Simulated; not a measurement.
The cost of calculations on C3H7NSi

C3H7NSi has 12 atoms, and is taken here with a charge of +1 and with spin multiplicity 2. A run at the PBE0-D4/ANO-RCC-VTZP level (252 basis functions) took 12 s, on 4 threads of an Arm Neoverse V2.

Neighbour distances include: Si–N 1.73 Å, Si–C 1.80 Å, C–N 1.42 Å, C–C 1.33 to 1.49 Å. Single points with forces, computed with an electronic-structure code. Settings: unrestricted. Hardware for each run: 4 threads of an Arm Neoverse V2.

Method   Basis                         Energy (hartree)  Wall time
PBE0-D4  ANO-RCC-VTZP (252 functions)  −462.87076        12 s
ωB97X    pcseg-2 (252 functions)       −462.45361        14 s

No cost ratio is given, since the runs differ in settings.

The PBE0-D4/ANO-RCC-VTZP run was launched with:
    dft run in.yaml --threads 4 --pin off --events-out ev --progress --plain --max-ram 10444MiB

Times are wall-clock times, each measured once on a host shared with other jobs, which makes it rough. The times of the program are those of a development build of December 2026. Unless noted, its times include a search for a lower state from other starts. Results belong to these settings; their convergence is not shown here.
